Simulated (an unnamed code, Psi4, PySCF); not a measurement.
# How long does CCSD(T) take for COS?

COS has 3 atoms, and is taken here with a charge of +1 and with spin multiplicity 2. A run at the CCSD(T)/def2-QZVPP level (184 basis functions) finished in 6.0 s in the unnamed code, on one NVIDIA H100 GPU and 2 threads of an AMD EPYC 7R13 (Zen 3).

Neighbour distances: C–S 1.56 Å, C–O 1.15 Å. Single points, run with the unnamed code. Settings: unrestricted.

| Method | Basis | Energy (hartree) | Correlation energy (hartree) | Wall time | Hardware | Notes |
| --- | --- | --- | --- | --- | --- | --- |
| PBE | def2-TZVP (99 functions) | −510.90508 | – | 20 s | 1 thread, AMD EPYC 9R45 (Zen 5) |  |
| SVWN5 | def2-TZVP (99 functions) | −508.94907 | – | 28 s | 1 thread, AMD EPYC 9R45 (Zen 5) |  |
| r²SCAN | def2-TZVP (99 functions) | −511.10740 | – | 20 s | 1 thread, AMD EPYC 9R45 (Zen 5) |  |
| HF | def2-TZVP (99 functions) | −509.96880 | – | 7.8 s | 1 thread, AMD EPYC 9R45 (Zen 5) |  |
| B3LYP | def2-TZVP (99 functions) | −511.20451 | – | 22 s | 1 thread, AMD EPYC 9R45 (Zen 5) |  |
| HSE06 | def2-TZVP (99 functions) | −510.91145 | – | 48 s | 1 thread, AMD EPYC 9R45 (Zen 5) |  |
| PBE0 | def2-TZVP (99 functions) | −510.92348 | – | 72 s | 1 thread, AMD EPYC 9R45 (Zen 5) |  |
| PBE-QIDH | def2-TZVP (99 functions) | −510.81135 | – | 90 s | 1 thread, AMD EPYC 9R45 (Zen 5) | 7 frozen orbitals |
| MP2 | def2-TZVP (99 functions) | −510.45163 | −0.48283 | 8.7 s | 1 thread, AMD EPYC 9R45 (Zen 5) | 7 frozen orbitals |
| RPA@PBE | def2-TZVP (99 functions) | −510.72142 | −0.79855 | 47 s | 1 thread, AMD EPYC 9R45 (Zen 5) | 7 frozen orbitals |
| CCSD(T) | def2-TZVP (99 functions) | −510.50564 | −0.53683 | 21 s | 1 thread, AMD EPYC 9R45 (Zen 5) | 7 frozen orbitals |
| CCSD(T) | def2-QZVPP (184 functions) | −510.55860 | −0.57389 | 6.0 s | 1 × NVIDIA H100 + 2 threads, AMD EPYC 7R13 (Zen 3) | 7 frozen orbitals |
| CCSDT | 6-31G (31 functions) | −510.04982 | −0.27308 | 4.5 s | 1 thread, Arm Neoverse V1 | 7 frozen orbitals |
| CCSDT(Q) | 6-31G (31 functions) | −510.05152 | −0.27478 | 8.4 s | 1 thread, Arm Neoverse V1 | 7 frozen orbitals |
| CCSDTQ | STO-3G (19 functions) | −504.33412 | −0.17949 | 77 s | 1 thread, Intel Xeon 6975P-C (Granite Rapids) | 7 frozen orbitals |
| full CI | STO-3G (19 functions) | −504.33429 | – | 2.1 s | 1 thread, Intel Xeon 6975P-C (Granite Rapids) | 7 frozen orbitals |

No ratio to PBE/def2-TZVP is drawn for the higher levels, because of different hardware or settings or searches for a lower state. ⟨S²⟩ of the unrestricted determinant reaches 0.95, against 0.75 for a pure spin state. MP2/def2-TZVP gives 90 % of the correlation energy of CCSD(T)/def2-TZVP.

Neighbour distances at the start: C–S 1.62 Å, C–O 1.13 Å. Geometry optimisations, run with the unnamed code. Settings: def2-TZVPP (104 functions); unrestricted.

| Method | Energy (hartree) | Correlation energy (hartree) | Wall time | Hardware | Notes |
| --- | --- | --- | --- | --- | --- |
| PBE-D4 | −510.90955 | – | 7.5 s | 2 threads, Arm Neoverse V1 |  |
| r²SCAN-D4 | −511.11043 | – | 15 s | 2 threads, Arm Neoverse V1 |  |
| B3LYP-D4 | −511.21061 | – | 7.3 s | 2 threads, Arm Neoverse V1 |  |
| B2PLYP | −510.99391 | – | 40 s | 2 threads, Arm Neoverse V1 | 7 frozen orbitals |
| MP2 | −510.46842 | −0.49168 | 18 s | 2 threads, Arm Neoverse V2 | 7 frozen orbitals |

No ratio to PBE-D4 is drawn for the higher levels, because of different hardware or settings or possibly different numbers of steps.

Neighbour distances: C–S 1.56 Å, C–O 1.15 Å. Single points, computed with Psi4 1.11. Settings: def2-TZVP (99 functions); unrestricted.

| Method | Energy (hartree) | Correlation energy (hartree) | Notes |
| --- | --- | --- | --- |
| revPBE | −511.09709 | – | also forces |
| TPSS | −511.23249 | – | also forces |
| HF | −509.96880 | – | also forces |
| B3LYP | −511.20451 | – | also forces |
| DSD-PBEP86 | −510.70644 | – | 7 frozen orbitals; density fitting for correlation |
| MP2 | −510.45163 | −0.48283 | 7 frozen orbitals |
| MP3 | −510.46426 | −0.49546 | 7 frozen orbitals |
| CCSD(T) | −510.50564 | −0.53683 | 7 frozen orbitals |

MP2 gives 90 % of the correlation energy of CCSD(T). The T1 diagnostic reaches 0.051, so coupled cluster is less dependable here than usual.

The geometry is the same as just above. Single points, computed with PySCF 2.14.0. Settings: def2-TZVP (99 functions); unrestricted.

| Method | Energy (hartree) | Correlation energy (hartree) | Notes |
| --- | --- | --- | --- |
| PBE | −510.90508 | – |  |
| TPSS | −511.23249 | – |  |
| B3LYP | −511.20451 | – |  |
| B2PLYP | −510.98863 | – | 7 frozen orbitals |
| CCSD(T) | −510.50564 | −0.53683 | 7 frozen orbitals |

The CCSD(T)/def2-QZVPP run was launched with `dft run in.yaml --threads 2 --pin off --events-out ev --progress --plain --max-ram 32768MiB --backend cuda --devices 0, --max-vram 18GiB`.

Each time is the wall time of a single run on a shared host, where other jobs can slow it. Other jobs may have used the GPU too. The times of the unnamed code are those of a development build of December 2026. Unless noted, its times include a search for a lower state from other starts. Results belong to these settings; their convergence is not shown here.
